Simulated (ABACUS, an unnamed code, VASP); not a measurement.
# What PBE and G₀W₀+BSE@PBE cost for NaCl

The system is a crystal of composition NaCl. A run at the G₀W₀+BSE@PBE level (2 atoms, 6×6×6 k mesh) took 7.1 min in VASP, with 4 MPI ranks on an AMD EPYC 9R14 (Zen 4).

Cell: 2 atoms, space group Fm-3m, edges of 3.951 Å, angles of 60°, 21.81 Å³ per atom. Single points, computed with VASP 6.6.1. Settings: no spin polarisation.

| Method | Basis | k mesh | Gap (eV) | Lowest direct exciton (eV) | Pressure (GPa) | Correlation energy (eV/atom) | Wall time | Hardware | Notes |
| --- | --- | --- | --- | --- | --- | --- | --- | --- | --- |
| PBEsol | PAW (Cl, Na_pv), 520 eV | 5×5×5 | 5.03 | – | 0.2 | – | 9.6 s | 1 MPI rank, Intel Xeon Platinum 8259CL (Cascade Lake) |  |
| revPBE | PAW (Cl, Na_pv), 520 eV | 5×5×5 | 5.49 | – | 3.2 | – | 10 s | 1 MPI rank, Intel Xeon Platinum 8259CL (Cascade Lake) |  |
| r²SCAN | PAW (Cl, Na_pv), 520 eV | 5×5×5 | 6.04 | – | 0.1 | – | 45 s | 1 MPI rank, Intel Xeon Platinum 8259CL (Cascade Lake) |  |
| HF | PAW (Cl, Na_pv), 520 eV | 4×4×4 | 13.95 | – | 2.7 | – | 95 s | 1 MPI rank, Intel Xeon 6975P-C (Granite Rapids) |  |
| B3LYP | PAW (Cl, Na_pv), 520 eV | 4×4×4 | 6.94 | – | 1.5 | – | 4.2 min | 1 MPI rank, Intel Xeon Platinum 8259CL (Cascade Lake) |  |
| HSE06 | PAW (Cl, Na_pv), 520 eV | 6×6×6 | 6.61 | – | 1.0 | – | 16 min | 4 MPI ranks, AMD EPYC 9R45 (Zen 5) | PRECFOCK = Fast; also bands on a path |
| PBE0 | PAW (Cl, Na_pv), 520 eV | 5×5×5 | 7.33 | – | 0.9 | – | 18 min | 1 MPI rank, AMD EPYC 7R43 (Zen 3) | also fields on a grid |
| RPA@PBE | PAW (Cl_GW, Na_sv_GW), 400 eV | 2×2×2 | – | – | – | −9.729 | 48 s | 4 MPI ranks, Intel Xeon Platinum 8259CL (Cascade Lake) | response to 267 eV, extrapolated; PRECFOCK = Fast |
| G₀W₀@PBE | PAW (Cl_GW, Na_sv_GW), 500 eV | 5×5×5 | 7.94 | – | – | – | 6.4 min | 1 MPI rank, Intel Xeon Platinum 8488C (Sapphire Rapids) | 107 bands; screening to 100 eV; PRECFOCK = Fast |
| evGW@PBE | PAW (Cl_GW, Na_sv_GW), 450 eV | 4×4×4 | 9.34 | – | – | – | 8.8 min | 1 MPI rank, Intel Xeon Platinum 8488C (Sapphire Rapids) | 172 bands; screening to 200 eV; 4 iterations; PRECFOCK = Fast |
| evGW₀@PBE | PAW (Cl_GW, Na_sv_GW), 500 eV | 4×4×4 | 8.71 | – | – | – | 5.4 min | 4 MPI ranks, Intel Xeon Platinum 8259CL (Cascade Lake) | 288 bands; screening to 200 eV; 4 iterations; PRECFOCK = Fast |
| G₀W₀+BSE@PBE | PAW (Cl_GW, Na_sv_GW), 380 eV | 6×6×6 | 8.02 | 7.03 | – | – | 7.1 min | 4 MPI ranks, AMD EPYC 9R14 (Zen 4) | 108 bands; screening to 160 eV; BSE over 6 filled and 8 empty bands; PRECFOCK = Fast in GW |

With matching settings and hardware, r²SCAN took about 4.7 times as long as PBEsol. No ratio to PBEsol is drawn for the other higher levels, since the runs differ in hardware or settings. From PBEsol to PBE0 the gap goes from 5.03 to 7.33 eV. The 7.94 eV of G₀W₀@PBE is a quasiparticle gap; its starting point has 5.22 eV. The exciton of G₀W₀+BSE@PBE is to be compared with that run's direct quasiparticle gap of 8.02 eV. The times of r²SCAN, HF, B3LYP, HSE06 and PBE0 include a first step with PBE, which took 7.7 s, 3.1 s, 7.2 s, 3.2 s and 18 s. Of the 7.1 min for G₀W₀+BSE@PBE, the GW step itself took 3.5 min and the BSE step took 3.4 min.

The starting cell is the same as above. Relaxations of cell and atoms, computed with the unnamed code. Settings: no spin polarisation.

| Method | Basis | k mesh | Relaxed volume (Å³/atom) | Gap (eV) | Hardware | Notes |
| --- | --- | --- | --- | --- | --- | --- |
| PBE-D3(BJ) | all-electron LAPW | 8×8×8 | 21.74 | 5.23 | 1 thread, Arm Neoverse V1 |  |
| r²SCAN | PAW, 500 eV | 8×8×8 | 21.98 | 5.98 | 1 thread, Arm Neoverse V1 |  |
| HF | PAW, 420 eV | 4×4×4 | 24.08 | 13.37 | 2 threads, Intel Xeon Platinum 8259CL (Cascade Lake) | also fields on a grid |
| HSE06 | PAW, 420 eV | 4×4×4 | 22.58 | 6.45 | 2 threads, Intel Xeon Platinum 8488C (Sapphire Rapids) | also fields on a grid |

No ratio to PBE-D3(BJ) is drawn for r²SCAN or HSE06, since the runs differ in hardware or settings.

Another cell: 2 atoms, space group Fm-3m, edges of 3.964 Å, angles of 60°, 22.02 Å³ per atom. Single points, computed with the unnamed code. Settings: no spin polarisation.

| Method | Basis | k mesh | Gap (eV) | Pressure (GPa) | Correlation energy (eV/atom) | Hardware | Notes |
| --- | --- | --- | --- | --- | --- | --- | --- |
| PBE | PAW, 420 eV | 6×6×6 | 5.18 | 1.3 | – | 4 threads, Arm Neoverse N1 | also forces and stress |
| HSE06 | PAW, 420 eV | 6×6×6 | 6.56 | 0.7 | – | 1 × NVIDIA H100 + 2 threads, AMD EPYC 7R13 (Zen 3) | also forces, stress and bands on a path |
| RPA@PBE | norm-conserving potentials, 1197 eV | 4×4×4 | – | – | −11.092 | 1 × NVIDIA H100 + 2 threads, AMD EPYC 7R13 (Zen 3) | response to 337 eV, extrapolated |
| G₀W₀@PBE | PAW, 420 eV | 6×6×6 | 8.09 | – | – | 1 × NVIDIA H100 + 2 threads, AMD EPYC 7R13 (Zen 3) | 599 empty bands; screening to 300 eV; contour deformation |

No ratio to PBE is drawn for HSE06, RPA@PBE or G₀W₀@PBE, since the runs differ in hardware and settings. The gap is 1.38 eV wider with HSE06 than with PBE. The 8.09 eV of G₀W₀@PBE is a quasiparticle gap; its starting point has 5.18 eV.

Cell: 2 atoms, space group Fm-3m, edges of 3.951 Å, angles of 60°, 21.81 Å³ per atom. Single points with stress, run with ABACUS 3.10.1. Settings: no spin polarisation.

| Method | Basis | k mesh | Gap (eV) | Pressure (GPa) | Hardware |
| --- | --- | --- | --- | --- | --- |
| PBE | SSSP 1.3 efficiency PBE, 748 eV | 6×6×6 | 5.21 | 1.7 | 4 MPI ranks, Intel Xeon 6975P-C (Granite Rapids) |
| r²SCAN | SG15 ONCV 1.2 PBE, 1401 eV | 5×5×5 | 5.96 | 0.4 | 4 MPI ranks, Intel Xeon Platinum 8488C (Sapphire Rapids) |

Each step of the G₀W₀+BSE@PBE run was launched with `mpirun -np 4 vasp_std > vasp.out`.

Times are wall-clock times, each measured once on a host shared with other jobs, which makes it rough. The unnamed code was a development build of December 2026. Gaps are read on the k mesh, which can miss the band edges. The 2×2×2 mesh is coarse, and a denser one would cost more. Results belong to these settings; their convergence is not shown here.
